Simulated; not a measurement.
# Ca2Si at 4 levels of theory: results, times and hardware

The system is a crystal of composition Ca2Si. A run at the HSE06 level (12 atoms, 2×4×2 k mesh) took 96 s, on one NVIDIA H100 GPU and 2 threads of an AMD EPYC 7R13 (Zen 3).

Cell: 12 atoms, space group Pnma, edges of 7.616, 4.814 and 9.012 Å, angles of 90°, 27.54 Å³ per atom. Single points with forces, stress and bands on a path, run with an electronic-structure code. Settings: no spin polarisation. Hardware for each run: one NVIDIA H100 GPU and 2 threads of an AMD EPYC 7R13 (Zen 3).
- PBE (plane waves to 420 eV with PAW; 4×6×4 mesh): 7.9 s; gap 0.30 eV, pressure 0.1 GPa, largest force 0.020 eV/Å
- r²SCAN (plane waves to 500 eV with PAW; 4×6×4 mesh): 7.5 s; gap 0.53 eV, pressure 0.0 GPa, largest force 0.002 eV/Å
- HSE06 (plane waves to 420 eV with PAW; 2×4×2 mesh): 96 s; gap 0.71 eV, pressure 0.3 GPa, largest force 0.027 eV/Å
- PBE0 (plane waves to 420 eV with PAW; 2×4×2 mesh; also fields on a grid): 1.7 min; gap 1.33 eV, pressure 0.1 GPa, largest force 0.029 eV/Å

No ratio to PBE is drawn for r²SCAN, HSE06 or PBE0, since the runs differ in settings.

Starting cell: 12 atoms, space group Pnma, edges of 7.608, 4.824 and 9.029 Å, angles of 90°, 27.61 Å³ per atom. Relaxation of cell and atoms, computed with an electronic-structure code. Settings: plane waves to 500 eV with PAW; a 4×6×4 k mesh; no spin polarisation. r²SCAN took 14 s on one NVIDIA H100 GPU and 2 threads of an AMD EPYC 7R13 (Zen 3). Result: relaxed volume 27.54 Å³/atom, gap 0.53 eV.

Times are wall-clock times, each measured once on a host shared with other jobs, which makes it rough. Other jobs may have used the GPU too. The program was a development build of December 2026, and later builds may differ in speed. Gaps are read on the k mesh, which can miss the band edges. The results hold for the settings shown, and need not be converged.
